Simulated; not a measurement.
# Timings for Zn16Sn16P31: PBEsol and HSE06

The system is a supercell of composition Zn16Sn16P31. A run at the HSE06 level (63 atoms, 1×1×1 shifted k mesh) took 84 s, on one NVIDIA GB300 GPU and 8 threads of an Arm Neoverse V2.

Cell: 63 atoms, edges of 11.244, 11.244 and 11.281 Å, angles of 90°, 22.64 Å³ per atom. Single point with forces, populations and analysis of states, computed with an electronic-structure code. Settings: plane waves to 420 eV with PAW; a 1×1×1 shifted k mesh; spin-polarised; symmetry off. HSE06 took 84 s on one NVIDIA GB300 GPU and 8 threads of an Arm Neoverse V2. Result: largest force 0.390 eV/Å.

At one k point in this cell, the results of HSE06 may be off.

Starting cell: 63 atoms, edges of 11.244, 11.244 and 11.281 Å, angles of 90°, 22.64 Å³ per atom. Its atoms' positions may differ from those above. Relaxation of the atoms, run with an electronic-structure code. Further output: populations. Settings: plane waves to 420 eV with PAW; a 1×1×1 shifted k mesh; spin-polarised; symmetry off. PBEsol took 13 s on one NVIDIA GB300 GPU and 8 threads of an Arm Neoverse V2. Result: gap 0.18 eV, net moment 1.00 μB.

The HSE06 run was launched with `dft run in.yaml --threads 8 --pin off --max-ram 118750MiB --runs-dir r --events-out ev --progress --plain --backend cuda --devices 0,`.

Times are wall-clock times, each measured once on a shared host, where other jobs can slow it. Other jobs may have used the GPU too. The times of the program are those of a development build of December 2026. With spin, its times can include a search for a lower state. Gaps lie between the cell's highest filled and lowest empty level on the k mesh. Results belong to these settings; their convergence is not shown here.
